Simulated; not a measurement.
Timings for MgSiPH4F: HF and r²SCAN

MgSiPH4F has 8 atoms, and is taken here as neutral and with spin multiplicity 1. A run at the r²SCAN-D4/def2-SVP level (88 basis functions) finished in 1.9 s, on 2 threads of an Arm Neoverse V1. Every run below took under ten seconds.

Neighbour distances include: Si–P 2.25 Å, Mg–P 2.90 Å, Mg–Si 2.76 Å, Si–F 1.70 Å. Single points, run with an electronic-structure code. Each run used 2 threads of an Arm Neoverse V1.

Method     Basis                    Energy (hartree)  Wall time  Notes
r²SCAN-D4  def2-SVP (88 functions)  −932.68361        1.9 s      no search from other starts
HF         STO-3G (36 functions)    −919.93467        0.14 s

No ratio is drawn from the two times, since the runs differ in settings.

The r²SCAN-D4/def2-SVP run was launched with:
    dft run input.yaml --threads 2 --pin off --max-ram 4350MiB --events-out events.jsonl --progress --plain --runs-dir runs

Each time is the wall time of a single run on a shared host, where other jobs can slow it. The program was a development build of December 2026, and later builds may differ in speed. Unless noted, its times include a search for a lower state from other starts. Results belong to these settings; their convergence is not shown here.
